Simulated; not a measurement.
# How long does r²SCAN take for CH3FMoOS?

CH3FMoOS has 8 atoms, and is taken here as neutral and with spin multiplicity 1. A run at the r²SCAN-D4/def2-SVP level (106 basis functions) needed 0.92 s, on 2 threads of an AMD EPYC 9R45 (Zen 5).

Neighbour distances include: Mo–F 1.82 Å, Mo–O 1.65 Å, Mo–C 2.12 Å, C–S 1.52 Å. Single points, run with an electronic-structure code. Each one ran with 2 threads of an AMD EPYC 9R45 (Zen 5).

| Method | Basis | Energy (hartree) | HOMO–LUMO gap (eV) | Wall time | Notes |
| --- | --- | --- | --- | --- | --- |
| r²SCAN-D4 | def2-SVP (106 functions) | −680.92715 | 2.47 | 0.92 s | no search from other starts; core potential |
| HF | STO-3G (54 functions) | −4540.05396 | – | 0.28 s |  |

No ratio is drawn from the two times, since the runs differ in settings.

The r²SCAN-D4/def2-SVP run was launched with `dft run input.yaml --threads 2 --pin off --max-ram 5220MiB --events-out events.jsonl --progress --plain --runs-dir runs`.

Each time is the wall time of a single run on a host shared with other jobs, which makes it rough. The times of the program are those of a development build of December 2026. Unless noted, its times include a search for a lower state from other starts. The results hold for the settings shown, and need not be converged.
